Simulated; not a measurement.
How long does CCSD(T) take for C2H2Al2F?

C2H2Al2F (SMILES [F][Al]1[CH]=[CH][Al]1) has 7 atoms, and is taken here as neutral and with spin multiplicity 2. A run at the CCSD(T)/def2-SVP level (88 basis functions) finished in 12 s, on 2 threads of an Intel Xeon at 2.7 GHz. Every run below took under a minute.

Neighbour distances include: Al–Al 2.57 Å, Al–F 1.67 Å, Al–C 1.97 to 2.01 Å, C–C 1.37 Å. Single points, run with an electronic-structure code. Settings: unrestricted. Each one ran with 2 threads of an Intel Xeon at 2.7 GHz.

Method   Basis                       Energy (hartree)  Correlation energy (hartree)  Dipole (D)  Wall time  Notes
PBE0     def2-TZVPD (218 functions)  −661.78952        –                             2.04        11 s       also forces
MP2      def2-TZVPP (205 functions)  −660.95273        −0.67991                      –           13 s       13 frozen orbitals
CCSD(T)  def2-SVP (88 functions)     −660.47656        −0.58911                      –           12 s       13 frozen orbitals

No ratio to PBE0/def2-TZVPD is drawn for MP2/def2-TZVPP or CCSD(T)/def2-SVP, since the runs differ in settings.

Another geometry was used too. Neighbour distances include: Al–Al 2.58 Å, Al–F 1.67 Å, Al–C 2.02 to 2.04 Å, C–C 1.35 Å. Single point, run with an electronic-structure code. Settings: def2-SVP (88 functions); unrestricted; no search from other starts. r²SCAN-D4 took 2.9 s on 2 threads of an Intel Xeon at 2.7 GHz. Result: energy −661.67948 hartree.

The CCSD(T)/def2-SVP run was launched with:
    dft run input.yaml --threads 2 --pin off --max-ram 4350MiB --events-out events.jsonl --progress --plain --runs-dir runs

Times are wall-clock times, each measured once on a host shared with other jobs, which makes it rough. The program was a development build of December 2026, and later builds may differ in speed. Unless noted, its times include a search for a lower state from other starts. The results hold for the settings shown, and need not be converged.
